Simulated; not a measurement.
The cost of calculations on AlGeH4

AlGeH4 has 6 atoms, and is taken here as neutral and with spin multiplicity 2. A run at the MP2/def2-TZVP level (109 basis functions) took 2.2 s, on 1 thread of an Arm Neoverse V1.

Neighbour distances: Al–Ge 2.49 Å, Ge–H 1.54 Å, Al–H 1.61 Å. Single points, run with an electronic-structure code. Settings: def2-TZVP (109 functions); unrestricted. Each run used 1 thread of an Arm Neoverse V1.

Method  Energy (hartree)  Correlation energy (hartree)  Wall time  Notes
PBE     −2321.32142       –                             3.3 s
HF      −2319.57430       –                             3.6 s
B3LYP   −2321.85888       –                             4.2 s
MP2     −2319.88602       −0.31170                      2.2 s      14 frozen orbitals

No ratio to PBE is drawn for B3LYP or MP2, because of different settings or searches for a lower state.

The MP2 run was launched with:
    dft run run.yaml --threads 1 --pin off --max-ram 3480MiB --events-out events.jsonl --progress --plain --runs-dir runs

Each time is the wall time of a single run on a host shared with other jobs, which makes it rough. The times of the program are those of a development build of December 2026. Unless noted, its times include a search for a lower state from other starts. Results belong to these settings; their convergence is not shown here.
